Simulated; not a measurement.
How long does r²SCAN take for LaCu2Sn2?

The system is a crystal of composition LaCu2Sn2. A relaxation of cell and atoms at the r²SCAN level (10 atoms, 7×7×3 k mesh) needed 31 s, on 4 threads of an AMD EPYC 9R45 (Zen 5). Every run below took under five minutes.

Starting cell: 10 atoms, space group P4/nmm, edges of 4.464, 4.464 and 10.509 Å, angles of 90°, 20.94 Å³ per atom. Relaxations of cell and atoms, computed with an electronic-structure code. Settings: no spin polarisation.

Method  Basis                         k mesh  Relaxed volume (Å³/atom)  Gap (eV)  Wall time  Hardware
PBE     PAW, 420 eV                   4×4×2   21.95                     none      2.5 min    1 thread, AMD EPYC 7R43 (Zen 3)
r²SCAN  PAW (an earlier set), 500 eV  7×7×3   21.49                     none      31 s       4 threads, AMD EPYC 9R45 (Zen 5)

No ratio is drawn from the two times, since the runs differ in hardware and settings.

The r²SCAN run was launched with:
    dft run input.yaml --threads 4 --pin off --max-ram 10240MiB --backend cpu --events-out ev --progress --plain --runs-dir out

Each time is the wall time of a single run on a host shared with other jobs, which makes it rough. The program was a development build of December 2026, and later builds may differ in speed. The results hold for the settings shown, and need not be converged.
